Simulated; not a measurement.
# What r²SCAN and HSE06 cost for Pb3Bi2S6

The system is a periodic cell of composition Pb3Bi2S6. A run at the HSE06 level (22 atoms, 2×2×2 k mesh) took 4.2 min, on 6 threads of an Intel Xeon 6975P-C (Granite Rapids). Every run below took under five minutes.

Cell: 22 atoms, space group Cmcm, edges of 7.114, 7.114 and 21.316 Å, angles of 90°, 90° and 146.7°, 26.89 Å³ per atom. Single points with forces, stress, DOS, Bader charges, populations and fields on a grid, computed with an electronic-structure code. Settings: no spin polarisation. Each run used 6 threads of an Intel Xeon 6975P-C (Granite Rapids).

| Method | Basis | k mesh | Gap (eV) | Pressure (GPa) | Largest force (eV/Å) | Wall time | Notes |
| --- | --- | --- | --- | --- | --- | --- | --- |
| r²SCAN | PAW (an earlier set), 500 eV | 8×8×2 | 0.96 | 0.0 | 0.011 | 1.8 min | also bands on a path |
| HSE06 | PAW (an earlier set), 420 eV | 2×2×2 | 1.23 | 0.0 | 0.468 | 4.2 min | also bands on a path |
| PBE0 | PAW (an earlier set), 420 eV | 2×2×2 | 1.88 | 0.0 | 0.484 | 1.9 min |  |

No ratio to r²SCAN is drawn for HSE06 or PBE0, since the runs differ in settings.

Starting cell: 22 atoms, space group Cmcm, edges of 7.091, 7.091 and 20.510 Å, angles of 90°, 90° and 146.5°, 25.89 Å³ per atom. Relaxation of cell and atoms, computed with an electronic-structure code. Settings: plane waves to 500 eV with PAW (an earlier set); a 6×6×2 k mesh; no spin polarisation. r²SCAN took 3.2 min on 6 threads of an Intel Xeon 6975P-C (Granite Rapids). Result: relaxed volume 26.89 Å³/atom, gap 0.96 eV.

The HSE06 run was launched with `dft run input.yaml --threads 6 --pin off --max-ram 14336MiB --backend cpu --events-out ev --progress --plain --runs-dir out`.

Times are wall-clock times, each measured once on a host shared with other jobs, which makes it rough. The program was a development build of December 2026, and later builds may differ in speed. Gaps are read on the k mesh, which can miss the band edges. The 2×2×2 mesh is coarse, and a denser one would cost more. Results belong to these settings; their convergence is not shown here.
